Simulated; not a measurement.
# How long does BHLYP take for C10H13Rh?

C10H13Rh has 24 atoms, and is taken here with a charge of −1 and with spin multiplicity 2. A run at the BHLYP-D4/def2-TZVP level (428 basis functions) finished in 3.7 s, on one NVIDIA H100 GPU and 2 threads of an AMD EPYC 7R13 (Zen 3), building on an earlier run.

Neighbour distances: Rh–C 2.11 to 2.29 Å, C–C 1.43 to 1.50 Å, C–H 1.10 to 1.11 Å. Single points, computed with an electronic-structure code. Settings: def2-TZVP (428 functions); unrestricted; no search from other starts; density fitting; core potential; started from an earlier run. Each run used one NVIDIA H100 GPU and 2 threads of an AMD EPYC 7R13 (Zen 3).

| Method | Energy (hartree) | Wall time |
| --- | --- | --- |
| PBE-D4 | −499.13237 | 5.5 s |
| r²SCAN-D4 | −499.41258 | 7.0 s |
| BHLYP-D4 | −499.20238 | 3.7 s |
| LC-ωPBE | −499.32242 | 7.0 s |
| r²SCANh-D4 | −499.36989 | 4.7 s |

No ratio to PBE-D4 is drawn for the higher levels, because of a start from an earlier run. The highest filled level lies above zero in at least one run, where the extra charge is then held only by the finite basis.

The BHLYP-D4 run was launched with `dft run in.yaml --threads 2 --pin off --events-out ev --progress --plain --max-ram 22528MiB --backend cuda --devices 0, --max-vram 18GiB`.

Each time is the wall time of a single run on a shared host, where other jobs can slow it. Other jobs may have used the GPU too. The times of the program are those of a development build of December 2026. Results belong to these settings; their convergence is not shown here.
